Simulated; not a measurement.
# Timings for H2TeS2: PBE, CCSD(T) and more

H2TeS2 has 5 atoms, and is taken here as neutral and with spin multiplicity 1. A run at the CCSD(T)/def2-TZVPP level (162 basis functions) took 46 s, on 2 threads of an Arm Neoverse V2. Every run below took under five minutes.

Neighbour distances: Te–S 2.39 Å, S–S 2.05 Å, Te–H 1.66 Å, S–H 1.35 Å. Single points, run with an electronic-structure code. Settings: def2-TZVPP (162 functions); core potential. Each run used 2 threads of an Arm Neoverse V2.

| Method | Energy (hartree) | Correlation energy (hartree) | HOMO–LUMO gap (eV) | Wall time | Notes |
| --- | --- | --- | --- | --- | --- |
| PBE-D4 | −1065.31210 | – | – | 1.6 s |  |
| r²SCAN-D4 | −1065.70189 | – | – | 4.1 s |  |
| B3LYP-D4 | −1065.78441 | – | – | 2.2 s |  |
| PBE0-D4 | −1065.38845 | – | 4.73 | 2.5 s |  |
| ωB97M-V | −1065.57220 | – | – | 8.5 s |  |
| CCSD(T) | −1064.11754 | −0.85874 | – | 46 s | 14 frozen orbitals |

With matching settings and hardware, r²SCAN-D4 took about 2.5 times as long as PBE-D4, ωB97M-V about 5.2 times and CCSD(T) about 28 times.

Neighbour distances at the start: Te–S 2.46 Å, S–S 2.09 Å, Te–H 1.69 Å, S–H 1.37 Å. Geometry optimisation, run with an electronic-structure code. Settings: def2-TZVP; core potential. MP2 took 61 s on 1 thread of an Arm Neoverse V2. Result: energy −1064.06150 hartree, correlation energy −0.80364 hartree.

The CCSD(T)/def2-TZVPP run was launched with `dft run in.yaml --threads 2 --pin off --events-out ev --progress --plain --max-ram 4352MiB`.

Times are wall-clock times, each measured once on a host shared with other jobs, which makes it rough. The program was a development build of December 2026, and later builds may differ in speed. Unless noted, its times include a search for a lower state from other starts. The results hold for the settings shown, and need not be converged.
